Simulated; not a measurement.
# SnSe: results and run times by method

The system is a crystal of composition SnSe. A relaxation of cell and atoms at the r²SCAN level (8 atoms, 6×4×12 k mesh) finished in 7.9 min, on 2 threads of an Intel Xeon Platinum 8488C (Sapphire Rapids).

Starting cell: 8 atoms, space group Pmmn, edges of 5.744, 13.133 and 3.046 Å, angles of 90°, 28.72 Å³ per atom. Relaxations of cell and atoms, run with an electronic-structure code. Further output: fields on a grid. Settings: a 6×4×12 k mesh; no spin polarisation.

| Method | Basis | Relaxed volume (Å³/atom) | Gap (eV) | Wall time | Hardware |
| --- | --- | --- | --- | --- | --- |
| LDA | PAW, 420 eV | 25.06 | none | 8.5 min | 2 threads, Arm Neoverse V1 |
| PBEsol | PAW, 420 eV | 25.79 | none | 7.1 min | 2 threads, Arm Neoverse V2 |
| r²SCAN | PAW, 500 eV | 26.95 | none | 7.9 min | 2 threads, Intel Xeon Platinum 8488C (Sapphire Rapids) |

No ratio to LDA is drawn for r²SCAN, since the runs differ in hardware and settings.

The r²SCAN run was launched with `dft run input.yaml --threads 2 --pin off --max-ram 5120MiB --backend cpu --events-out ev --progress --plain --runs-dir out`.

Each time is the wall time of a single run on a shared host, where other jobs can slow it. The program was a development build of December 2026, and later builds may differ in speed. Results belong to these settings; their convergence is not shown here.
